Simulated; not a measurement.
# C20H12BeN4: results and run times by method

C20H12BeN4 has 37 atoms, and is taken here as neutral and with spin multiplicity 3, which need not be its ground state. A run at the PBE0-D4/def2-TZVP level (835 basis functions) finished in 24 s, on one NVIDIA H100 GPU and 2 threads of an AMD EPYC 7R13 (Zen 3). Every run below took under a minute.

Neighbour distances: C–N 1.39 Å, C–C 1.37 to 1.44 Å, Be–N 1.95 Å, C–H 1.10 Å. Single points, computed with an electronic-structure code. Settings: def2-TZVP (835 functions); unrestricted; no search from other starts; density fitting. Each one ran with one NVIDIA H100 GPU and 2 threads of an AMD EPYC 7R13 (Zen 3).
- PBE-D4 (started from an earlier run): 32 s; energy −1002.32653 hartree
- PBE0-D4: 24 s; energy −1002.36817 hartree

No ratio is drawn from the two times, since the runs differ in settings.

The PBE0-D4 run was launched with `dft run in.yaml --threads 2 --pin off --events-out ev --progress --plain --max-ram 22528MiB --backend cuda --devices 0, --max-vram 18GiB`.

Times are wall-clock times, each measured once on a host shared with other jobs, which makes it rough. Other jobs may have used the GPU too. The times of the program are those of a development build of December 2026. The results hold for the settings shown, and need not be converged.
